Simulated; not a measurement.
# C2H7BFN: results and run times by method

C2H7BFN (SMILES BN(C)CF) has 12 atoms, and is taken here as neutral and with spin multiplicity 1. A run at the CCSD(T)/def2-TZVPP level (253 basis functions) finished in 2.5 min, on 4 threads of an Arm Neoverse V2. Every run below took under five minutes.

Neighbour distances include: C–F 1.39 Å, C–N 1.42 to 1.45 Å, B–N 1.39 Å, C–H 1.09 to 1.10 Å. Single points, computed with an electronic-structure code. Hardware for each run: 4 threads of an Arm Neoverse V2.

| Method | Basis | Energy (hartree) | Correlation energy (hartree) | HOMO–LUMO gap (eV) | Dipole (D) | Wall time | Notes |
| --- | --- | --- | --- | --- | --- | --- | --- |
| PBE-D4 | def2-TZVPP (253 functions) | −259.68104 | – | 5.74 | 1.75 | 2.0 s | also forces |
| r²SCAN-D4 | def2-TZVPP (253 functions) | −259.85298 | – | 6.32 | 1.74 | 4.6 s | also forces |
| PBE0-D4 | def2-TZVPP (253 functions) | −259.70449 | – | 7.96 | – | 2.1 s |  |
| ωB97M-V | def2-TZVPP (253 functions) | −259.88660 | – | 12.07 | 1.74 | 10 s | also forces |
| ωB97X-V | def2-TZVPP (253 functions) | −259.91610 | – | 12.43 | – | 6.0 s |  |
| B2PLYP | def2-TZVPP (253 functions) | −259.79510 | – | – | – | 5.5 s | 5 frozen orbitals |
| MP2 | def2-QZVPP (495 functions) | −259.49876 | −0.97674 | – | – | 22 s | 5 frozen orbitals |
| CCSD(T) | def2-TZVPP (253 functions) | −259.49394 | −0.98400 | – | – | 2.5 min | 5 frozen orbitals |

At the same numerical settings on the same kind of machine, r²SCAN-D4/def2-TZVPP took about 2.3 times as long as PBE-D4/def2-TZVPP, and ωB97M-V/def2-TZVPP about 5.0 times. No ratio to PBE-D4/def2-TZVPP is drawn for the other higher levels, since the runs differ in settings.

The CCSD(T)/def2-TZVPP run was launched with `dft run in.yaml --threads 4 --pin off --events-out ev --progress --plain --max-ram 10444MiB`.

Each time is the wall time of a single run on a shared host, where other jobs can slow it. The program was a development build of December 2026, and later builds may differ in speed. Unless noted, its times include a search for a lower state from other starts. Results belong to these settings; their convergence is not shown here.
